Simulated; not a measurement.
# How long does r²SCAN take for CH7AlSi2?

CH7AlSi2 (SMILES C1[SiH+][AlH2-][SiH2]1) has 11 atoms, and is taken here as neutral and with spin multiplicity 1. A run at the r²SCAN-D4/def2-SVP level (103 basis functions) needed 1.2 s, on 2 threads of an Intel Xeon 6975P-C (Granite Rapids). Every run below took under ten seconds.

Neighbour distances include: Al–Si 2.46 to 2.53 Å, Si–C 1.88 to 1.98 Å, Si–H 1.48 to 1.50 Å, Al–H 1.58 Å. Single points, computed with an electronic-structure code. Hardware for each run: 2 threads of an Intel Xeon 6975P-C (Granite Rapids).

| Method | Basis | Energy (hartree) | HOMO–LUMO gap (eV) | Wall time | Notes |
| --- | --- | --- | --- | --- | --- |
| r²SCAN-D4 | def2-SVP (103 functions) | −863.24950 | 1.99 | 1.2 s | no search from other starts |
| HF | STO-3G (39 functions) | −851.61997 | – | 0.14 s |  |

No cost ratio is given, since the runs differ in settings.

The r²SCAN-D4/def2-SVP run was launched with `dft run input.yaml --threads 2 --pin off --max-ram 4350MiB --events-out events.jsonl --progress --plain --runs-dir runs`.

Each time is the wall time of a single run on a host shared with other jobs, which makes it rough. The times of the program are those of a development build of December 2026. Unless noted, its times include a search for a lower state from other starts. Results belong to these settings; their convergence is not shown here.
